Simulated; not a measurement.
# C5H7ClO3 at 2 levels of theory: results, times and hardware

C5H7ClO3 (SMILES COC(=O)C=C(Cl)OC) has 16 atoms, and is taken here as neutral and with spin multiplicity 1. A run at the r²SCAN-D4/def2-SVP level (165 basis functions) needed 2.3 s, on 4 threads of an Arm Neoverse V2. Every run below took under ten seconds.

Neighbour distances: C–Cl 1.72 Å, C–O 1.21 to 1.42 Å, C–C 1.35 to 1.46 Å, C–H 1.08 to 1.09 Å. Single points, computed with an electronic-structure code. Hardware for each run: 4 threads of an Arm Neoverse V2.

| Method | Basis | Energy (hartree) | Wall time | Notes |
| --- | --- | --- | --- | --- |
| r²SCAN-D4 | def2-SVP (165 functions) | −879.88213 | 2.3 s | no search from other starts |
| HF | STO-3G (56 functions) | −867.15522 | 0.24 s |  |

No cost ratio is given, since the runs differ in settings.

The r²SCAN-D4/def2-SVP run was launched with `dft run input.yaml --threads 4 --pin off --max-ram 7830MiB --events-out events.jsonl --progress --plain --runs-dir runs`.

Times are wall-clock times, each measured once on a host shared with other jobs, which makes it rough. The program was a development build of December 2026, and later builds may differ in speed. Unless noted, its times include a search for a lower state from other starts. The results hold for the settings shown, and need not be converged.
